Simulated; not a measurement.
# What PBE and CCSDT(Q) cost for CAl2

CAl2 has 3 atoms, and is taken here with a charge of +1 and with spin multiplicity 4, which need not be its ground state. A run at the CCSDT(Q)/cc-pVDZ level (50 basis functions) took 27 s, on 1 thread of an Arm Neoverse V1. Every run below took under a minute.

Neighbour distances: Al–Al 2.68 Å, Al–C 1.90 Å. Single points, computed with an electronic-structure code.

| Method | Basis | Energy (hartree) | Correlation energy (hartree) | Wall time | Hardware | Notes |
| --- | --- | --- | --- | --- | --- | --- |
| BLYP | cc-pVDZ (50 functions) | −522.49280 | – | 5.5 s | 1 thread, Arm Neoverse V1 | unrestricted |
| PBE | cc-pVDZ (50 functions) | −522.16430 | – | 6.0 s | 1 thread, Arm Neoverse V1 | unrestricted |
| r²SCAN | cc-pVDZ (50 functions) | −522.40383 | – | 6.0 s | 1 thread, Arm Neoverse V1 | unrestricted |
| HF | cc-pVDZ (50 functions) | −521.32537 | – | 2.5 s | 1 thread, Arm Neoverse V1 | unrestricted |
| B3LYP | cc-pVDZ (50 functions) | −522.52681 | – | 2.0 s | 1 thread, Arm Neoverse V1 | unrestricted |
| PBE0 | cc-pVDZ (50 functions) | −522.21101 | – | 2.4 s | 1 thread, Arm Neoverse V1 | unrestricted |
| ωB97M-V | cc-pVDZ (50 functions) | −522.45456 | – | 9.5 s | 1 thread, Arm Neoverse V1 | unrestricted |
| B2PLYP | cc-pVDZ (50 functions) | −522.21377 | – | 3.7 s | 1 thread, Arm Neoverse V1 | 11 frozen orbitals; unrestricted |
| RPA@PBE | cc-pVDZ (50 functions) | −521.60781 | −0.32323 | 10 s | 1 thread, Arm Neoverse V1 | 11 frozen orbitals; unrestricted |
| SC-NEVPT2(9,11) | cc-pVDZ (50 functions) | −521.47459 | – | 27 s | 1 thread, Arm Neoverse V1 | frozen core; restricted open-shell |
| CCSD(T) | cc-pVDZ (50 functions) | −521.50537 | −0.18205 | 4.1 s | 1 thread, Arm Neoverse V1 | 11 frozen orbitals; restricted open-shell |
| CCSD(T) | cc-pVTZ (98 functions) | −521.55594 | −0.21104 | 15 s | 1 × NVIDIA H100 + 2 threads, AMD EPYC 7R13 (Zen 3) | 11 frozen orbitals; restricted open-shell; also forces |
| CCSDT(Q) | cc-pVDZ (50 functions) | −521.50790 | −0.18458 | 27 s | 1 thread, Arm Neoverse V1 | 11 frozen orbitals; restricted open-shell |

No ratio to PBE/cc-pVDZ is drawn for the higher levels, because of different hardware or settings or searches for a lower state. ⟨S²⟩ of the unrestricted determinant reaches 3.94, against 3.75 for a pure spin state. CCSDT(Q)/cc-pVDZ lies 2.53 millihartree below CCSD(T)/cc-pVDZ. The T1 diagnostic reaches 0.051, so coupled cluster is less dependable here than usual.

The CCSDT(Q)/cc-pVDZ run was launched with `dft run in.yaml --threads 1 --pin off --events-out ev --progress --plain --max-ram 2393MiB`.

Each time is the wall time of a single run on a shared host, where other jobs can slow it. Other jobs may have used the GPU too. The program was a development build of December 2026, and later builds may differ in speed. Unless noted, its times include a search for a lower state from other starts. The results hold for the settings shown, and need not be converged.
